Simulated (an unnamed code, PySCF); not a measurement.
# C3H7NO at 3 levels of theory: results, times and hardware

C3H7NO (SMILES CN=CCO) has 12 atoms, and is taken here as neutral and with spin multiplicity 1.

Neighbour distances include: C–O 1.41 Å, C–N 1.25 to 1.43 Å, C–C 1.50 Å, O–H 0.96 Å. Single points, run with the unnamed code. Hardware for each run: 4 threads of an AMD EPYC 7R43 (Zen 3).
- r²SCAN-D4 (def2-SVP, 105 functions; no search from other starts): 0.68 s; energy −248.13810 hartree
- HF (STO-3G, 32 functions): 0.12 s; energy −243.81385 hartree

No ratio is drawn from the two times, since the runs differ in settings.

Another geometry was used too. Neighbour distances include: C–O 1.40 Å, C–N 1.25 to 1.43 Å, C–C 1.49 Å, O–H 0.97 Å. NMR calculation with field gradients, computed with PySCF 2.14.0 (with in-house routines). Settings: pcSseg-1 (120 functions); density fitting; PBE0. Result: mean C shielding 91.3 ppm, mean H shielding 27.20 ppm, HOMO–LUMO gap 7.37 eV.

The r²SCAN-D4/def2-SVP run was launched with `dft run input.yaml --threads 4 --pin off --max-ram 8700MiB --events-out events.jsonl --progress --plain --runs-dir runs`.

Each time is the wall time of a single run on a host shared with other jobs, which makes it rough. The times of the unnamed code are those of a development build of December 2026. Unless noted, its times include a search for a lower state from other starts. The results hold for the settings shown, and need not be converged.
